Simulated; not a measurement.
Timings for Be46Ge2O48: PBEsol and r²SCAN

The system is a supercell of composition Be46Ge2O48. A run at the r²SCAN level (96 atoms, 1×1×1 shifted k mesh) took 16 s, on 8 threads of an Intel Xeon 6975P-C (Granite Rapids). Every run below took under five minutes.

Starting cell: 96 atoms, edges of 8.079, 9.328 and 8.746 Å, angles of 90°, 6.87 Å³ per atom. Relaxation of the atoms, computed with an electronic-structure code. Further output: populations. Settings: plane waves to 420 eV with PAW; a 1×1×1 shifted k mesh; no spin polarisation; symmetry off. PBEsol took 2.1 min on 8 threads of an Intel Xeon Platinum 8259CL (Cascade Lake). Result: gap 2.50 eV.

Cell: 96 atoms, edges of 8.079, 9.328 and 8.746 Å, angles of 90°, 6.87 Å³ per atom. Its atoms' positions may differ from those above. Single point with forces, populations, fields on a grid and analysis of states, run with an electronic-structure code. Settings: plane waves to 500 eV with PAW; a 1×1×1 shifted k mesh; no spin polarisation; symmetry off. r²SCAN took 16 s on 8 threads of an Intel Xeon 6975P-C (Granite Rapids). Result: gap 3.40 eV, largest force 0.217 eV/Å.

The r²SCAN run was launched with:
    dft run in.yaml --threads 8 --pin off --max-ram 13300MiB --runs-dir r --events-out ev --progress --plain

Each time is the wall time of a single run on a shared host, where other jobs can slow it. The times of the program are those of a development build of December 2026. Gaps lie between the cell's highest filled and lowest empty level on the k mesh. The 1×1×1 mesh is coarse, and a denser one would cost more. Results belong to these settings; their convergence is not shown here.
